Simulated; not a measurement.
What PBEsol and HSE06 cost for Hf31O65

The system is a supercell of composition Hf31O65 with a charge of −1 per cell. A run at the HSE06 level (96 atoms, 1×1×1 shifted k mesh) took 2.8 min, on one NVIDIA GB300 GPU and 8 threads of an Arm Neoverse V2. Every run below took under five minutes.

Cell: 96 atoms, edges of 10.192, 10.353 and 10.541 Å, angles of 90°, 99.6° and 90°, 11.42 Å³ per atom. Single point with forces, populations and analysis of states, computed with an electronic-structure code. Settings: plane waves to 420 eV with PAW; a 1×1×1 shifted k mesh; spin-polarised; symmetry off. HSE06 took 2.8 min on one NVIDIA GB300 GPU and 8 threads of an Arm Neoverse V2. Result: gap 1.83 eV, largest force 1.681 eV/Å, net moment 1.00 μB.

The forces show that the atoms are well away from equilibrium.

Starting cell: 96 atoms, edges of 10.192, 10.353 and 10.541 Å, angles of 90°, 99.6° and 90°, 11.42 Å³ per atom. Its atoms' positions may differ from those above. Relaxation of the atoms, run with an electronic-structure code. Further output: populations. Settings: plane waves to 420 eV with PAW; a 1×1×1 shifted k mesh; spin-polarised; symmetry off. PBEsol took 59 s on one NVIDIA GB300 GPU and 8 threads of an Arm Neoverse V2. Result: gap 0.51 eV, net moment 1.00 μB.

The HSE06 run was launched with:
    dft run in.yaml --threads 8 --pin off --max-ram 118750MiB --runs-dir r --events-out ev --progress --plain --backend cuda --devices 0,

Each time is the wall time of a single run on a host shared with other jobs, which makes it rough. Other jobs may have used the GPU too. The program was a development build of December 2026, and later builds may differ in speed. With spin, its times can include a search for a lower state. Gaps lie between the cell's highest filled and lowest empty level on the k mesh. Results belong to these settings; their convergence is not shown here.
